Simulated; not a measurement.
# PH3Te at 8 levels of theory: results, times and hardware

PH3Te has 5 atoms, and is taken here with a charge of +1 and with spin multiplicity 2. A run at the CCSD(T)/def2-TZVPP level (134 basis functions) finished in 56 s, on 2 threads of an Arm Neoverse V1. Every run below took under a minute.

Neighbour distances: P–Te 2.47 Å, Te–H 1.66 Å, P–H 1.42 Å. Single points, run with an electronic-structure code. Settings: unrestricted; core potential. Hardware for each run: 2 threads of an Arm Neoverse V1.

| Method | Basis | Energy (hartree) | Correlation energy (hartree) | Wall time | Notes |
| --- | --- | --- | --- | --- | --- |
| PBE-D4 | def2-TZVPP (134 functions) | −610.71032 | – | 3.3 s |  |
| r²SCAN-D4 | def2-TZVPP (134 functions) | −610.95285 | – | 5.5 s |  |
| B3LYP-D4 | def2-TZVPP (134 functions) | −610.99183 | – | 3.7 s |  |
| PBE0-D4 | def2-TZVPP (134 functions) | −610.75724 | – | 3.4 s |  |
| ωB97M-V | def2-TZVPP (134 functions) | −610.81322 | – | 13 s |  |
| B2PLYP | def2-TZVPP (134 functions) | −610.56927 | – | 4.9 s | 9 frozen orbitals |
| MP2 | def2-QZVPP (242 functions) | −609.98788 | −0.75873 | 15 s | 9 frozen orbitals |
| CCSD(T) | def2-TZVPP (134 functions) | −609.83255 | −0.61559 | 56 s | 9 frozen orbitals |

No ratio to PBE-D4/def2-TZVPP is drawn for the higher levels, because of different settings or searches for a lower state.

The CCSD(T)/def2-TZVPP run was launched with `dft run in.yaml --threads 2 --pin off --events-out ev --progress --plain --max-ram 4352MiB`.

Each time is the wall time of a single run on a shared host, where other jobs can slow it. The program was a development build of December 2026, and later builds may differ in speed. Unless noted, its times include a search for a lower state from other starts. Results belong to these settings; their convergence is not shown here.
